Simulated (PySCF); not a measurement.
# What OLYP and B3LYP cost for C5H9F3O

C5H9F3O (SMILES CCC(F)(F)COCF) has 18 atoms, and is taken here as neutral and with spin multiplicity 1. An NMR calculation at the B3LYP/6-31G* level (144 basis functions) took 33 s in PySCF, on 1 thread of an Arm Neoverse N1. Every run below took under five minutes.

Neighbour distances: C–F 1.37 Å, C–O 1.37 to 1.41 Å, C–C 1.52 to 1.54 Å, C–H 1.09 to 1.10 Å. NMR calculations with field gradients, run with PySCF 2.14.0 (with in-house routines). Settings: density fitting. Hardware for each run: 1 thread of an Arm Neoverse N1.

| Method | Basis | Mean C shielding (ppm) | Mean H shielding (ppm) | HOMO–LUMO gap (eV) | Wall time |
| --- | --- | --- | --- | --- | --- |
| OLYP | pcSseg-1 (198 functions) | 113.7 | 28.67 | 7.23 | 66 s |
| B3LYP | 6-31G* (144 functions) | 126.6 | 29.52 | 10.17 | 33 s |

No ratio is drawn from the two times, since the runs differ in settings.

Times are wall-clock times, each measured once on a host shared with other jobs, which makes it rough. The results hold for the settings shown, and need not be converged.
